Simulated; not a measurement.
# CsBaCl3: results and run times by method

The system is a crystal of composition CsBaCl3. A run at the HSE06 level (5 atoms, 4×4×4 k mesh) needed 94 s, on 4 threads of an Arm Neoverse V1. Every run below took under five minutes.

Cell: 5 atoms, space group Pm-3m, edges of 5.985 Å, angles of 90°, 42.88 Å³ per atom. Single points with forces, stress and bands on a path, run with an electronic-structure code. Settings: a 4×4×4 k mesh; no spin polarisation.
- PBE (plane waves to 420 eV with PAW): 2.8 s on 2 threads of an Arm Neoverse V2; gap 4.74 eV, pressure 0.3 GPa
- r²SCAN (plane waves to 500 eV with PAW; also fields on a grid): 4.7 s on 4 threads of an Arm Neoverse V1; gap 5.41 eV, pressure 0.0 GPa
- HSE06 (plane waves to 420 eV with PAW): 94 s on 4 threads of an Arm Neoverse V1; gap 5.98 eV, pressure 0.1 GPa

No ratio to PBE is drawn for r²SCAN or HSE06, since the runs differ in hardware or settings. From PBE to HSE06 the gap goes from 4.74 to 5.98 eV.

The HSE06 run was launched with `dft run input.yaml --threads 4 --pin off --max-ram 4608MiB --backend cpu --events-out ev --progress --plain --runs-dir out`.

Each time is the wall time of a single run on a shared host, where other jobs can slow it. The program was a development build of December 2026, and later builds may differ in speed. Gaps are read on the k mesh, which can miss the band edges. The results hold for the settings shown, and need not be converged.
